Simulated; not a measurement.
S2O2: results and run times by method

S2O2 has 4 atoms, and is taken here with a charge of +1 and with spin multiplicity 2. A run at the CCSD(T)/def2-QZVPP level (254 basis functions) finished in 39 s, on one NVIDIA H100 GPU and 2 threads of an AMD EPYC 7R13 (Zen 3). Every run below took under a minute.

Neighbour distances: S–S 1.98 Å, S–O 1.46 Å. Single points, run with an electronic-structure code. Settings: unrestricted.

Method     Basis                       Energy (hartree)  Correlation energy (hartree)  Wall time  Hardware                                            Notes
PBE-D4     def2-TZVPP (146 functions)  −946.04051        –                             8.0 s      2 threads, AMD EPYC 7R13 (Zen 3)
r²SCAN-D4  def2-TZVPP (146 functions)  −946.38599        –                             12 s       2 threads, AMD EPYC 7R13 (Zen 3)
B3LYP-D4   def2-TZVPP (146 functions)  −946.53353        –                             7.5 s      2 threads, AMD EPYC 7R13 (Zen 3)
PBE0-D4    def2-TZVPP (146 functions)  −946.06681        –                             7.0 s      2 threads, AMD EPYC 7R13 (Zen 3)
ωB97M-V    def2-TZVPP (146 functions)  −946.41913        –                             18 s       2 threads, AMD EPYC 7R13 (Zen 3)
B2PLYP     def2-TZVPP (146 functions)  −946.15247        –                             11 s       2 threads, AMD EPYC 7R13 (Zen 3)                    12 frozen orbitals
CCSD(T)    def2-TZVPP (146 functions)  −945.29274        −0.83560                      20 s       1 × NVIDIA H100 + 2 threads, AMD EPYC 7R13 (Zen 3)  12 frozen orbitals
CCSD(T)    def2-QZVPP (254 functions)  −945.38731        −0.89791                      39 s       1 × NVIDIA H100 + 2 threads, AMD EPYC 7R13 (Zen 3)  12 frozen orbitals

No ratio to PBE-D4/def2-TZVPP is drawn for the higher levels, because of different hardware or settings or searches for a lower state. ⟨S²⟩ of the unrestricted determinant reaches 1.19, against 0.75 for a pure spin state. The T1 diagnostic reaches 0.055, so coupled cluster is less dependable here than usual.

The CCSD(T)/def2-QZVPP run was launched with:
    dft run in.yaml --threads 2 --pin off --events-out ev --progress --plain --max-ram 32768MiB --backend cuda --devices 0, --max-vram 18GiB

Each time is the wall time of a single run on a shared host, where other jobs can slow it. Other jobs may have used the GPU too. The times of the program are those of a development build of December 2026. Unless noted, its times include a search for a lower state from other starts. The results hold for the settings shown, and need not be converged.
